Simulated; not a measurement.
# The cost of calculations on C2H6FGe

C2H6FGe (SMILES [CH3][Ge+]([CH3])[F]) has 10 atoms, and is taken here with a charge of +1 and with spin multiplicity 3, which need not be its ground state. A run at the PBE0/def2-TZVPD level (222 basis functions) took 18 s, on 2 threads of an Intel Xeon at 2.5 GHz (Skylake/Cascade Lake). Every run below took under a minute.

Neighbour distances: Ge–F 1.71 Å, Ge–C 1.92 Å, C–H 1.10 Å. Single point, run with an electronic-structure code. Settings: def2-TZVPD (222 functions); unrestricted. PBE0 took 18 s on 2 threads of an Intel Xeon at 2.5 GHz (Skylake/Cascade Lake). Result: energy −2255.86110 hartree.

Another geometry was used too. Neighbour distances: Ge–F 1.72 Å, Ge–C 2.00 Å, C–H 1.09 to 1.10 Å. Single point, computed with an electronic-structure code. Settings: def2-SVP (104 functions); unrestricted; no search from other starts. r²SCAN-D4 took 5.4 s on 2 threads of an Intel Xeon at 2.5 GHz (Skylake/Cascade Lake). Result: energy −2255.74835 hartree.

The PBE0/def2-TZVPD run was launched with `dft run input.yaml --threads 2 --pin off --max-ram 4350MiB --events-out events.jsonl --progress --plain --runs-dir runs`.

Times are wall-clock times, each measured once on a host shared with other jobs, which makes it rough. The times of the program are those of a development build of December 2026. Unless noted, its times include a search for a lower state from other starts. The results hold for the settings shown, and need not be converged.
